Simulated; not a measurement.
# Timings for Ga2N2H6Cl2: HF and r²SCAN

Ga2N2H6Cl2 has 12 atoms, and is taken here as neutral and with spin multiplicity 1. A run at the r²SCAN-D4/def2-SVP level (158 basis functions) took 5.4 s, on 2 threads of an Arm Neoverse V1.

Neighbour distances: Ga–Cl 2.06 to 2.27 Å, Ga–N 1.82 to 2.07 Å, Ga–H 1.54 to 1.55 Å, N–H 1.01 to 1.02 Å. Single points, run with an electronic-structure code. Hardware for each run: 2 threads of an Arm Neoverse V1.
- r²SCAN-D4 (def2-SVP, 158 functions; no search from other starts): 5.4 s; energy −4882.41866 hartree, HOMO–LUMO gap 5.53 eV
- HF (STO-3G, 70 functions): 0.97 s; energy −4822.15489 hartree

No ratio is drawn from the two times, since the runs differ in settings.

The r²SCAN-D4/def2-SVP run was launched with `dft run input.yaml --threads 2 --pin off --max-ram 6090MiB --events-out events.jsonl --progress --plain --runs-dir runs`.

Times are wall-clock times, each measured once on a host shared with other jobs, which makes it rough. The times of the program are those of a development build of December 2026. Unless noted, its times include a search for a lower state from other starts. Results belong to these settings; their convergence is not shown here.
